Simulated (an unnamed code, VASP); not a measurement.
# Be2PtAs2: results and run times by method

The system is a periodic cell of composition Be2PtAs2. A relaxation of cell and atoms at the r²SCAN+rVV10 level (10 atoms, 6×6×6 k mesh) needed 3.6 min in the unnamed code, on 4 threads of an Arm Neoverse V1.

Starting cell: 10 atoms, edges of 5.300, 5.409 and 6.304 Å, angles of 115.4°, 114.9° and 90°, 14.44 Å³ per atom. Relaxation of cell and atoms, computed with the unnamed code. Further output: fields on a grid. Settings: plane waves to 500 eV with PAW; a 6×6×6 k mesh; no spin polarisation. r²SCAN+rVV10 took 3.6 min on 4 threads of an Arm Neoverse V1. Result: relaxed volume 14.61 Å³/atom, no gap.

The cell is the same as at the start above. Single point with forces and stress, computed with VASP 6.6.1. Settings: plane waves to 600 eV with PAW (As, Be, Pt); a 6×4×4 k mesh; no spin polarisation; PBEsol. Result: no gap, pressure 0.3 GPa, largest force 0.019 eV/Å.

The r²SCAN+rVV10 run was launched with `dft run input.yaml --threads 4 --pin off --max-ram 4608MiB --backend cpu --events-out ev --progress --plain --runs-dir out`.

Times are wall-clock times, each measured once on a shared host, where other jobs can slow it. The unnamed code was a development build of December 2026, and later builds may differ in speed. Results belong to these settings; their convergence is not shown here.
